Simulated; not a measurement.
# The cost of calculations on CHCaClMg

CHCaClMg (SMILES [CH][Mg]1<-[Cl][Ca]1) has 5 atoms, and is taken here as neutral and with spin multiplicity 3, which need not be its ground state. A run at the r²SCAN-D4/def2-SVP level (79 basis functions) finished in 8.1 s, on 2 threads of an Intel Xeon at 2.5 GHz (Skylake/Cascade Lake).

Neighbour distances include: Ca–Cl 2.46 Å, Ca–Mg 2.89 Å, Mg–Cl 2.69 Å, Mg–C 2.05 Å. Single points, computed with an electronic-structure code. Settings: unrestricted. Each run used 2 threads of an Intel Xeon at 2.5 GHz (Skylake/Cascade Lake).
- r²SCAN-D4 (def2-SVP, 79 functions; no search from other starts): 8.1 s; energy −1376.05816 hartree
- HF (STO-3G, 37 functions): 3.6 s; energy −1359.62380 hartree

No ratio is drawn from the two times, since the runs differ in settings. ⟨S²⟩ of the unrestricted determinant reaches 2.32, against 2.00 for a pure spin state.

The r²SCAN-D4/def2-SVP run was launched with `dft run input.yaml --threads 2 --pin off --max-ram 4350MiB --events-out events.jsonl --progress --plain --runs-dir runs`.

Times are wall-clock times, each measured once on a host shared with other jobs, which makes it rough. The program was a development build of December 2026, and later builds may differ in speed. Unless noted, its times include a search for a lower state from other starts. Results belong to these settings; their convergence is not shown here.
